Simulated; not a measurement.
Cs8F8 at 5 levels of theory: results, times and hardware

Cs8F8 has 16 atoms, and is taken here as neutral and with spin multiplicity 1. A run at the MP2/def2-SVP level (304 basis functions) took 36 s, on 4 threads of an Intel Xeon at 2.5 GHz, building on an earlier run. Every run below took under five minutes.

Neighbour distances: Cs–Cs 4.15 to 5.69 Å, Cs–F 2.73 to 2.91 Å. Single points, computed with an electronic-structure code. Settings: no search from other starts; core potential; started from an earlier run. Each one ran with 4 threads of an Intel Xeon at 2.5 GHz.

Method     Basis                      Energy (hartree)  Correlation energy (hartree)  HOMO–LUMO gap (eV)  Wall time  Notes
LDA        def2-TZVP (480 functions)  −955.63255        –                             4.72                21 s
PBE-D4     def2-TZVP (480 functions)  −960.51266        –                             4.47                49 s       also forces
r²SCAN-D4  def2-TZVP (480 functions)  −960.97700        –                             5.27                83 s
PBE0-D4    def2-TZVP (480 functions)  −960.42900        –                             6.62                97 s
MP2        def2-SVP (304 functions)   −956.43813        −1.97334                      –                   36 s       8 frozen orbitals

No ratio to PBE-D4/def2-TZVP is drawn for r²SCAN-D4/def2-TZVP, PBE0-D4/def2-TZVP or MP2/def2-SVP, since the runs differ in settings.

The MP2/def2-SVP run was launched with:
    dft run in.yaml --threads 4 --pin off --events-out ev --progress --plain --max-ram 6963MiB

Times are wall-clock times, each measured once on a shared host, where other jobs can slow it. The times of the program are those of a development build of December 2026. Results belong to these settings; their convergence is not shown here.
